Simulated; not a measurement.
# The cost of calculations on AlH5O4

AlH5O4 has 10 atoms, and is taken here as neutral and with spin multiplicity 1. A run at the CCSD(T)/def2-TZVPP level (236 basis functions) finished in 2.6 min, on 4 threads of an Arm Neoverse V1.

Neighbour distances: Al–O 1.69 to 1.92 Å, O–O 1.49 Å, O–H 0.95 to 0.97 Å, H–H 0.75 Å. No bond of normal length joins AlH3O4 and H2, which come within 3.03 Å. The geometry need not be a minimum. Single points, run with an electronic-structure code. Hardware for each run: 4 threads of an Arm Neoverse V1.

| Method | Basis | Energy (hartree) | Correlation energy (hartree) | HOMO–LUMO gap (eV) | Wall time | Notes |
| --- | --- | --- | --- | --- | --- | --- |
| LDA | def2-TZVPP (236 functions) | −543.30238 | – | – | 1.1 s |  |
| PBE-D4 | def2-TZVPP (236 functions) | −546.08091 | – | – | 1.6 s |  |
| B97M-V | def2-TZVPP (236 functions) | −546.37723 | – | – | 8.5 s |  |
| r²SCAN-D4 | def2-TZVPP (236 functions) | −546.36279 | – | – | 3.6 s |  |
| HF | STO-3G (34 functions) | −537.29685 | – | – | 0.10 s |  |
| B3LYP-D4 | def2-TZVPP (236 functions) | −546.56923 | – | – | 2.4 s |  |
| PBE0-D4 | def2-TZVPP (236 functions) | −546.09350 | – | 7.71 | 2.5 s |  |
| ωB97M-V | def2-TZVPP (236 functions) | −546.42389 | – | – | 7.0 s |  |
| PBE-QIDH | def2-TZVPP (236 functions) | −545.96427 | – | – | 5.5 s | 9 frozen orbitals |
| MP2 | def2-QZVPP (448 functions) | −545.64796 | −1.15751 | – | 19 s | 9 frozen orbitals |
| RPA@PBE | def2-TZVPP (236 functions) | −546.05797 | −1.65366 | – | 5.5 s | 9 frozen orbitals |
| CCSD(T) | def2-TZVPP (236 functions) | −545.59434 | −1.12666 | – | 2.6 min | 9 frozen orbitals |

On like hardware and at like settings, PBE-QIDH/def2-TZVPP took about 3.3 times as long as PBE-D4/def2-TZVPP, RPA@PBE/def2-TZVPP about 3.3 times and CCSD(T)/def2-TZVPP about 93 times. No ratio to PBE-D4/def2-TZVPP is drawn for MP2/def2-QZVPP, since the runs differ in settings.

The CCSD(T)/def2-TZVPP run was launched with `dft run in.yaml --threads 4 --pin off --events-out ev --progress --plain --max-ram 9574MiB`.

Each time is the wall time of a single run on a host shared with other jobs, which makes it rough. The program was a development build of December 2026, and later builds may differ in speed. Unless noted, its times include a search for a lower state from other starts. The results hold for the settings shown, and need not be converged.
